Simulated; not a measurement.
# The cost of calculations on Al2N2H6Cl2

Al2N2H6Cl2 has 12 atoms, and is taken here as neutral and with spin multiplicity 1. A run at the r²SCAN-D4/def2-SVP level (130 basis functions) took 3.6 s, on 2 threads of an Arm Neoverse V2. Every run below took under ten seconds.

Neighbour distances include: Al–Cl 2.03 to 2.32 Å, Al–Al 2.76 Å, Al–N 1.79 to 2.07 Å, Al–H 1.51 to 1.57 Å. Single points, computed with an electronic-structure code. Each run used 2 threads of an Arm Neoverse V2.
- r²SCAN-D4 (def2-SVP, 130 functions; no search from other starts): 3.6 s; energy −1517.92532 hartree, HOMO–LUMO gap 5.39 eV
- HF (STO-3G, 52 functions): 0.26 s; energy −1498.45919 hartree

No ratio is drawn from the two times, since the runs differ in settings.

The r²SCAN-D4/def2-SVP run was launched with `dft run input.yaml --threads 2 --pin off --max-ram 6090MiB --events-out events.jsonl --progress --plain --runs-dir runs`.

Times are wall-clock times, each measured once on a shared host, where other jobs can slow it. The program was a development build of December 2026, and later builds may differ in speed. Unless noted, its times include a search for a lower state from other starts. Results belong to these settings; their convergence is not shown here.
